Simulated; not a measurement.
# Timings for C8H16BeN2: PBE, PBE0 and more

C8H16BeN2 has 27 atoms, and is taken here as neutral and with spin multiplicity 3, which need not be its ground state. A run at the PBE0-D4/def2-TZVP level (425 basis functions) needed 3.1 min, on 6 threads of an Intel Xeon at 2.7 GHz. Every run below took under five minutes.

Neighbour distances include: C–N 1.17 Å, C–C 1.45 to 1.53 Å, Be–N 1.76 Å, Be–C 1.79 Å. Single points, run with an electronic-structure code. Settings: def2-TZVP (425 functions); unrestricted; no search from other starts. Hardware for each run: 6 threads of an Intel Xeon at 2.7 GHz.
- PBE-D4 (started from an earlier run): 38 s; energy −438.16819 hartree
- r²SCAN-D4 (started from an earlier run): 55 s; energy −438.47793 hartree
- PBE0-D4: 3.1 min; energy −438.19375 hartree

No ratio to PBE-D4 is drawn for r²SCAN-D4 or PBE0-D4, because of different settings or a start from an earlier run.

The PBE0-D4 run was launched with `dft run in.yaml --threads 6 --pin off --events-out ev --progress --plain --max-ram 7833MiB`.

Each time is the wall time of a single run on a shared host, where other jobs can slow it. The program was a development build of December 2026, and later builds may differ in speed. Results belong to these settings; their convergence is not shown here.
